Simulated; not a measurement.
# CHClFSi at 2 levels of theory: results, times and hardware

CHClFSi (SMILES F[Si-]=CCl) has 5 atoms, and is taken here with a charge of −1 and with spin multiplicity 3, which need not be its ground state. A run at the PBE0/def2-TZVPD level (175 basis functions) took 69 s, on 1 thread of an Intel Xeon at 2.5 GHz (Skylake/Cascade Lake). Every run below took under five minutes.

Neighbour distances: C–Cl 1.82 Å, Si–F 1.72 Å, Si–C 1.77 Å, C–H 1.10 Å. Single point, run with an electronic-structure code. Settings: def2-TZVPD (175 functions); unrestricted. PBE0 took 69 s on 1 thread of an Intel Xeon at 2.5 GHz (Skylake/Cascade Lake). Result: energy −887.86814 hartree.

Another geometry was used too. Neighbour distances: C–Cl 1.83 Å, Si–F 1.73 Å, Si–C 1.77 Å, C–H 1.09 Å. Single point, computed with an electronic-structure code. Settings: def2-SVPD (102 functions); unrestricted; no search from other starts. r²SCAN-D4 took 13 s on 1 thread of an Intel Xeon at 2.5 GHz (Skylake/Cascade Lake). Result: energy −887.74894 hartree.

The PBE0/def2-TZVPD run was launched with `dft run input.yaml --threads 1 --pin off --max-ram 2610MiB --events-out events.jsonl --progress --plain --runs-dir runs`.

Times are wall-clock times, each measured once on a host shared with other jobs, which makes it rough. The times of the program are those of a development build of December 2026. Unless noted, its times include a search for a lower state from other starts. Results belong to these settings; their convergence is not shown here.
